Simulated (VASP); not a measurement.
# Ir3Al: results and run times by method

The system is a crystal of composition Ir3Al. A run at the r²SCAN level (4 atoms, 9×9×9 k mesh) took 1.7 min in VASP, with 1 MPI rank on an Intel Xeon Platinum 8375C (Ice Lake). Every run below took under five minutes.

Cell: 4 atoms, space group Pm-3m, edges of 3.858 Å, angles of 90°, 14.36 Å³ per atom. Single points, run with VASP 6.6.1. Settings: plane waves to 520 eV with PAW (Al, Ir); no spin polarisation.

| Method | k mesh | Gap (eV) | Pressure (GPa) | Wall time | Hardware |
| --- | --- | --- | --- | --- | --- |
| PBE | 12×12×12 | none | 0.3 | 53 s | 1 MPI rank, Intel Xeon Platinum 8559C (Emerald Rapids) |
| r²SCAN | 9×9×9 | none | −4.6 | 1.7 min | 1 MPI rank, Intel Xeon Platinum 8375C (Ice Lake) |

No cost ratio is given, since the runs differ in hardware and settings. The time of r²SCAN includes a first step with PBE, which took 23 s.

Each step of the r²SCAN run was launched with `mpirun -np 1 vasp_std > vasp.out`.

Each time is the wall time of a single run on a shared host, where other jobs can slow it. The results hold for the settings shown, and need not be converged.
